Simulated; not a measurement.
# BI3: results and run times by method

The system is a crystal of composition BI3. A relaxation of cell and atoms at the r²SCAN+rVV10 level (8 atoms, 4×4×4 k mesh) needed 79 s, on 4 threads of an Arm Neoverse V1.

Starting cell: 8 atoms, space group R-3c, edges of 6.930 Å, angles of 57.2°, 27.50 Å³ per atom. Relaxation of cell and atoms, computed with an electronic-structure code. Further output: fields on a grid. Settings: plane waves to 500 eV with PAW; a 4×4×4 k mesh; no spin polarisation. r²SCAN+rVV10 took 79 s on 4 threads of an Arm Neoverse V1. Result: relaxed volume 28.48 Å³/atom, gap 0.10 eV.

Starting cell: 8 atoms, space group R-3c, edges of 7.871 Å, angles of 59.8°, 42.91 Å³ per atom. Relaxation of cell and atoms, computed with an electronic-structure code. Further output: fields on a grid. Settings: plane waves to 420 eV with PAW; a 4×4×4 k mesh; no spin polarisation. PBEsol took 54 s on 4 threads of an Arm Neoverse V1. Result: relaxed volume 27.50 Å³/atom, gap 0.14 eV.

The r²SCAN+rVV10 run was launched with `dft run input.yaml --threads 4 --pin off --max-ram 4608MiB --backend cpu --events-out ev --progress --plain --runs-dir out`.

Times are wall-clock times, each measured once on a host shared with other jobs, which makes it rough. The times of the program are those of a development build of December 2026. Gaps are read on the k mesh, which can miss the band edges. The results hold for the settings shown, and need not be converged.
